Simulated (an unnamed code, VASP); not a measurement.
# TlAs3Te: results and run times by method

The system is a crystal of composition TlAs3Te. A relaxation of cell and atoms at the r²SCAN+rVV10 level (5 atoms, 4×4×4 k mesh) took 34 min in VASP, with 1 MPI rank on an AMD EPYC (Zen 5).

Starting cell: 5 atoms, space group R3m, edges of 5.372 Å, angles of 96.2°, 30.43 Å³ per atom. Relaxation of cell and atoms, computed with VASP 6.6.1. Settings: plane waves to 550 eV with PAW (As, Te, Tl_d); a 4×4×4 k mesh; no spin polarisation. r²SCAN+rVV10 took 34 min with 1 MPI rank on an AMD EPYC (Zen 5). Result: relaxed volume 31.88 Å³/atom, no gap.

The time of r²SCAN+rVV10 includes a first relaxation with PBE, which took 4.6 min.

Starting cell: 10 atoms, space group P1, edges of 5.351, 10.715 and 5.335 Å, angles of 96.4°, 96.3° and 96.7°, 29.95 Å³ per atom. Relaxation of cell and atoms, computed with the unnamed code. Settings: plane waves to 420 eV with PAW; a 4×2×4 k mesh; no spin polarisation; PBEsol. Result: relaxed volume 25.66 Å³/atom, no gap.

Each step of the r²SCAN+rVV10 run was launched with `mpirun -np 1 vasp_std > vasp.out`.

Times are wall-clock times, each measured once on a host shared with other jobs, which makes it rough. The results hold for the settings shown, and need not be converged.
